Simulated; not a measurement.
# What PBE and CCSD(T) cost for CH4ClSn

CH4ClSn has 7 atoms, and is taken here with a charge of +1 and with spin multiplicity 1. A run at the CCSD(T)/def2-TZVPP level (179 basis functions) finished in 65 s, on 2 threads of an Arm Neoverse V1. Every run below took under five minutes.

Neighbour distances include: Sn–Cl 2.58 Å, Sn–C 2.11 Å, C–Cl 1.82 Å, Sn–H 1.68 Å. Single points, computed with an electronic-structure code. Settings: def2-TZVPP (179 functions); core potential. Each one ran with 2 threads of an Arm Neoverse V1.
- PBE-D4: 2.0 s; energy −714.48279 hartree
- r²SCAN-D4: 4.6 s; energy −714.75038 hartree
- B3LYP-D4: 2.7 s; energy −714.82242 hartree
- PBE0-D4: 3.0 s; energy −714.53371 hartree, HOMO–LUMO gap 6.24 eV
- ωB97M-V: 9.5 s; energy −714.62525 hartree
- CCSD(T) (10 frozen orbitals): 65 s; energy −713.50579 hartree, correlation energy −0.72831 hartree

On like hardware and at like settings, r²SCAN-D4 took about 2.3 times as long as PBE-D4, ωB97M-V about 4.7 times and CCSD(T) about 32 times.

The CCSD(T) run was launched with `dft run in.yaml --threads 2 --pin off --events-out ev --progress --plain --max-ram 4352MiB`.

Times are wall-clock times, each measured once on a shared host, where other jobs can slow it. The times of the program are those of a development build of December 2026. Unless noted, its times include a search for a lower state from other starts. Results belong to these settings; their convergence is not shown here.
